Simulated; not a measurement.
# Timings for LiSn7O15: PBE and PBE0

The system is a supercell of composition LiSn7O15 with a charge of −1 per cell. A run at the PBE0 level (23 atoms, 1×1×1 shifted k mesh) finished in 9.8 s, on 8 threads of an Intel Xeon 6975P-C (Granite Rapids), building on an earlier run.

Cell: 23 atoms, edges of 6.827, 6.827 and 6.476 Å, angles of 90°, 13.12 Å³ per atom. Single points with forces, computed with an electronic-structure code. Settings: plane waves to 420 eV with PAW (an earlier set); a 1×1×1 shifted k mesh; no spin polarisation. Each run used 8 threads of an Intel Xeon 6975P-C (Granite Rapids).
- PBE: 1.5 s; gap 0.57 eV, largest force 2.879 eV/Å
- PBE0 (started from an earlier run): 9.8 s; gap 2.45 eV, largest force 4.032 eV/Å

No ratio is drawn from the two times, since the runs differ in settings. The gap is 1.88 eV wider with PBE0 than with PBE. The forces show that the atoms are well away from equilibrium.

The PBE0 run was launched with `dft run input.yaml --threads 8 --pin off --max-ram 18841MiB --backend cpu --events-out ev --progress --plain --runs-dir out`.

Each time is the wall time of a single run on a host shared with other jobs, which makes it rough. The program was a development build of December 2026, and later builds may differ in speed. Gaps lie between the cell's highest filled and lowest empty level on the k mesh. The 1×1×1 mesh is coarse, and a denser one would cost more. The results hold for the settings shown, and need not be converged.
